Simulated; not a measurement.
# ErPt3: results and run times by method

The system is a crystal of composition ErPt3. A run at the r²SCAN level (4 atoms, 7×7×7 k mesh) finished in 16 min, on 4 threads of an Intel Xeon at 2.5 GHz (Skylake/Cascade Lake).

Cell: 4 atoms, space group Pm-3m, edges of 4.052 Å, angles of 90°, 16.63 Å³ per atom. Single points with forces, stress and bands on a path, computed with an electronic-structure code. Settings: all-electron LAPW; a 7×7×7 k mesh; spin-polarised. Each one ran with 4 threads of an Intel Xeon at 2.5 GHz (Skylake/Cascade Lake).
- LDA: 8.9 min; no gap, pressure −5.5 GPa, net moment 3.04 μB
- PBEsol: 9.8 min; no gap, pressure −0.7 GPa, net moment 3.05 μB
- r²SCAN: 16 min; no gap, pressure 3.7 GPa, net moment 3.06 μB

No ratio to LDA is drawn for r²SCAN, because of possibly different states.

The r²SCAN run was launched with `dft run input.yaml --threads 4 --pin off --max-ram 12288MiB --backend cpu --events-out ev --progress --plain --runs-dir out`.

Times are wall-clock times, each measured once on a host shared with other jobs, which makes it rough. The times of the program are those of a development build of December 2026. With spin, its times can include a search for a lower state. Some runs may not have reached the lowest state. The results hold for the settings shown, and need not be converged.
